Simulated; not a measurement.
What PBE and RPA@PBE cost for C15H21CoS6

C15H21CoS6 has 43 atoms, and is taken here as neutral and with spin multiplicity 1. A run at the RPA@PBE/def2-SVP level (454 basis functions) finished in 9.0 s, on one NVIDIA H100 GPU and 2 threads of an AMD EPYC 7R13 (Zen 3), building on an earlier run. Every run below took under a minute.

Neighbour distances: Co–S 2.24 to 2.25 Å, C–S 1.70 Å, C–C 1.41 to 1.51 Å, C–H 1.10 to 1.11 Å. Single points, run with an electronic-structure code. Settings: no search from other starts. Each run used one NVIDIA H100 GPU and 2 threads of an AMD EPYC 7R13 (Zen 3).

Method     Basis                      Energy (hartree)  Correlation energy (hartree)  HOMO–LUMO gap (eV)  Dipole (D)  Wall time  Notes
PBE-D4     def2-TZVP (858 functions)  −4354.67610       –                             1.72                –           8.5 s      density fitting; started from an earlier run
B97M-V     def2-TZVP (858 functions)  −4355.72035       –                             2.04                –           11 s       density fitting; started from an earlier run
r²SCAN-D4  def2-TZVP (858 functions)  −4356.11644       –                             1.97                –           7.0 s      density fitting; started from an earlier run
HF         6-31G (282 functions)      −4345.96718       –                             8.43                –           5.0 s
B3LYP-D4   def2-TZVP (858 functions)  −4356.81706       –                             2.92                –           7.0 s      density fitting; started from an earlier run
PBE0-D4    def2-TZVP (858 functions)  −4354.84507       –                             3.20                0.34        11 s       density fitting; started from an earlier run; also forces
MP2        def2-SVP (454 functions)   −4348.66954       −3.33890                      –                   –           6.0 s      50 frozen orbitals; started from an earlier run
RPA@PBE    def2-SVP (454 functions)   −4350.39865       −5.43358                      –                   –           9.0 s      50 frozen orbitals; started from an earlier run

No ratio to PBE-D4/def2-TZVP is drawn for the higher levels, because of different settings or a start from an earlier run.

The RPA@PBE/def2-SVP run was launched with:
    dft run in.yaml --threads 2 --pin off --events-out ev --progress --plain --max-ram 20480MiB --backend cuda --devices 0, --max-vram 18GiB

Times are wall-clock times, each measured once on a host shared with other jobs, which makes it rough. Other jobs may have used the GPU too. The times of the program are those of a development build of December 2026. Results belong to these settings; their convergence is not shown here.
